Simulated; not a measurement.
# GeH3O2 at 11 levels of theory: results, times and hardware

GeH3O2 (SMILES [O][GeH2][OH]) has 6 atoms, and is taken here as neutral and with spin multiplicity 4, which need not be its ground state. A run at the CCSD(T)/cc-pVDZ level (70 basis functions) needed 25 s, on 1 thread of an AMD EPYC 9R45 (Zen 5). Every run below took under five minutes.

Neighbour distances: Ge–O 1.77 to 1.79 Å, Ge–H 1.53 to 1.54 Å, O–H 0.96 Å. Single points, computed with an electronic-structure code. Settings: cc-pVDZ (70 functions); unrestricted. Each one ran with 1 thread of an AMD EPYC 9R45 (Zen 5).

| Method | Energy (hartree) | Correlation energy (hartree) | Wall time | Notes |
| --- | --- | --- | --- | --- |
| BLYP | −2228.96797 | – | 6.6 s |  |
| PBE | −2228.46081 | – | 6.6 s |  |
| r²SCAN | −2228.84605 | – | 14 s |  |
| HF | −2226.54653 | – | 7.8 s |  |
| B3LYP | −2228.96895 | – | 6.9 s |  |
| HSE06 | −2228.49150 | – | 9.3 s |  |
| ωB97M-V | −2228.73886 | – | 76 s |  |
| B2PLYP | −2228.36576 | – | 15 s | 11 frozen orbitals |
| MP2 | −2226.95562 | −0.40909 | 6.0 s | 11 frozen orbitals |
| RPA@PBE | −2227.24230 | −0.82801 | 10 s | 11 frozen orbitals |
| CCSD(T) | −2227.01095 | −0.46442 | 25 s | 11 frozen orbitals |

No ratio to PBE is drawn for the higher levels, because of different settings or searches for a lower state. MP2 gives 88 % of the correlation energy of CCSD(T).

The CCSD(T) run was launched with `dft run job.yaml --threads 1 --pin off --max-ram 2610MiB --events-out events.jsonl --progress --plain --runs-dir runs`.

Times are wall-clock times, each measured once on a shared host, where other jobs can slow it. The program was a development build of December 2026, and later builds may differ in speed. Unless noted, its times include a search for a lower state from other starts. Results belong to these settings; their convergence is not shown here.
